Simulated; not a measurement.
# K2H2S2: results and run times by method

K2H2S2 has 6 atoms, and is taken here with a charge of +1 and with spin multiplicity 2. A run at the PBE0-D4/def2-TZVP level (152 basis functions) needed 7.5 s, on 4 threads of an Arm Neoverse V1, building on an earlier run.

Neighbour distances: K–K 4.00 Å, K–S 3.02 Å, S–H 1.35 Å. Single points, run with an electronic-structure code. Settings: def2-TZVP (152 functions); unrestricted; no search from other starts; started from an earlier run. Each one ran with 4 threads of an Arm Neoverse V1.

| Method | Energy (hartree) | Wall time |
| --- | --- | --- |
| PBE-D4 | −1996.56603 | 5.5 s |
| r²SCAN-D4 | −1997.21829 | 19 s |
| PBE0-D4 | −1996.71908 | 7.5 s |

No ratio to PBE-D4 is drawn for r²SCAN-D4 or PBE0-D4, because of a start from an earlier run.

The PBE0-D4 run was launched with `dft run in.yaml --threads 4 --pin off --events-out ev --progress --plain --max-ram 3916MiB`.

Times are wall-clock times, each measured once on a shared host, where other jobs can slow it. The times of the program are those of a development build of December 2026. Results belong to these settings; their convergence is not shown here.
